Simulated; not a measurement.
Timings for CH7AlSSi: HF and r²SCAN

CH7AlSSi (SMILES C[Si+]([AlH3-])S) has 11 atoms, and is taken here as neutral and with spin multiplicity 1. A run at the r²SCAN-D4/def2-SVP level (103 basis functions) took 1.9 s, on 2 threads of an Arm Neoverse V1. Every run below took under ten seconds.

Neighbour distances include: Si–S 2.15 Å, Al–Si 2.52 Å, Si–C 1.92 Å, S–H 1.33 Å. Single points, computed with an electronic-structure code. Each one ran with 2 threads of an Arm Neoverse V1.

Method     Basis                     Energy (hartree)  Wall time  Notes
r²SCAN-D4  def2-SVP (103 functions)  −971.97317        1.9 s      no search from other starts
HF         STO-3G (39 functions)     −959.22796        0.16 s

No cost ratio is given, since the runs differ in settings.

The r²SCAN-D4/def2-SVP run was launched with:
    dft run input.yaml --threads 2 --pin off --max-ram 4350MiB --events-out events.jsonl --progress --plain --runs-dir runs

Each time is the wall time of a single run on a host shared with other jobs, which makes it rough. The program was a development build of December 2026, and later builds may differ in speed. Unless noted, its times include a search for a lower state from other starts. The results hold for the settings shown, and need not be converged.
